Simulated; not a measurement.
# Timings for CH4ClFSiTe: HF and r²SCAN

CH4ClFSiTe has 9 atoms, and is taken here as neutral and with spin multiplicity 1. A run at the r²SCAN-D4/def2-SVP level (110 basis functions) finished in 2.3 s, on 2 threads of an Arm Neoverse V1. Every run below took under ten seconds.

Neighbour distances include: Te–Cl 2.39 Å, Si–Te 2.51 Å, C–F 1.37 Å, Si–H 1.49 Å. No bond of normal length joins CH3F and SiHTeCl, which come within 2.67 Å. Single points, computed with an electronic-structure code. Each one ran with 2 threads of an Arm Neoverse V1.
- r²SCAN-D4 (def2-SVP, 110 functions; no search from other starts; core potential): 2.3 s; energy −1157.67323 hartree
- HF (STO-3G, 59 functions): 0.48 s; energy −7425.06961 hartree

No cost ratio is given, since the runs differ in settings.

The r²SCAN-D4/def2-SVP run was launched with `dft run input.yaml --threads 2 --pin off --max-ram 4350MiB --events-out events.jsonl --progress --plain --runs-dir runs`.

Times are wall-clock times, each measured once on a host shared with other jobs, which makes it rough. The program was a development build of December 2026, and later builds may differ in speed. Unless noted, its times include a search for a lower state from other starts. The results hold for the settings shown, and need not be converged.
